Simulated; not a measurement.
# What PBE and HSE06 cost for KSi64

The system is a supercell of composition KSi64 with a charge of +1 per cell. A run at the HSE06 level (65 atoms, 1×1×1 shifted k mesh) finished in 57 s, on one NVIDIA H100 GPU and 2 threads of an AMD EPYC 7R13 (Zen 3). Every run below took under five minutes.

Cell: 65 atoms, edges of 10.866 Å, angles of 90°, 19.74 Å³ per atom. Single points with forces, populations and analysis of states, computed with an electronic-structure code. Settings: a 1×1×1 shifted k mesh; no spin polarisation; symmetry off. Hardware for each run: one NVIDIA H100 GPU and 2 threads of an AMD EPYC 7R13 (Zen 3).
- LDA (plane waves to 420 eV with PAW): 16 s; gap 1.02 eV, largest force 0.035 eV/Å
- PBE (plane waves to 420 eV with PAW): 15 s; gap 1.13 eV, largest force 0.049 eV/Å
- r²SCAN (plane waves to 500 eV with PAW): 20 s; gap 1.35 eV, largest force 0.090 eV/Å
- HSE06 (plane waves to 420 eV with PAW): 57 s; gap 1.76 eV, largest force 0.066 eV/Å
- PBE0 (plane waves to 420 eV with PAW): 59 s; gap 2.44 eV, largest force 0.080 eV/Å

No ratio to PBE is drawn for r²SCAN, HSE06 or PBE0, because of different settings or a GPU on a shared host. From PBE to HSE06 the gap goes from 1.13 to 1.76 eV. A busy host probably lengthened the runs of LDA and PBE.

The HSE06 run was launched with `dft run in.yaml --threads 2 --pin off --max-ram 30400MiB --runs-dir r --events-out ev --progress --plain --backend cuda --devices 0, --max-vram 18GiB`.

Each time is the wall time of a single run on a host shared with other jobs, which makes it rough. Other jobs may have used the GPU too. The program was a development build of December 2026, and later builds may differ in speed. Gaps lie between the cell's highest filled and lowest empty level on the k mesh. The results hold for the settings shown, and need not be converged.
